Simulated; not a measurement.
# Timings for CH4AlOSi: PBE, MP2 and more

CH4AlOSi has 8 atoms, and is taken here as neutral and with spin multiplicity 2. A run at the MP2/def2-SVP level (84 basis functions) needed 2.3 s, on 1 thread of an Arm Neoverse V1. Every run below took under a minute.

Neighbour distances include: Al–Si 2.49 Å, Si–O 1.71 Å, Al–C 2.05 Å, C–O 1.42 Å. Single points, computed with an electronic-structure code. Settings: def2-SVP (84 functions); unrestricted. Hardware for each run: 1 thread of an Arm Neoverse V1.
- PBE: 5.1 s; energy −646.93229 hartree
- r²SCAN: 14 s; energy −647.23477 hartree
- HF: 2.3 s; energy −645.60045 hartree
- B3LYP: 6.0 s; energy −647.39047 hartree
- MP2 (12 frozen orbitals): 2.3 s; energy −646.06001 hartree, correlation energy −0.45956 hartree

No ratio to PBE is drawn for r²SCAN, B3LYP or MP2, because of searches for a lower state.

The MP2 run was launched with `dft run run.yaml --threads 1 --pin off --max-ram 3480MiB --events-out events.jsonl --progress --plain --runs-dir runs`.

Times are wall-clock times, each measured once on a host shared with other jobs, which makes it rough. The times of the program are those of a development build of December 2026. Unless noted, its times include a search for a lower state from other starts. Results belong to these settings; their convergence is not shown here.
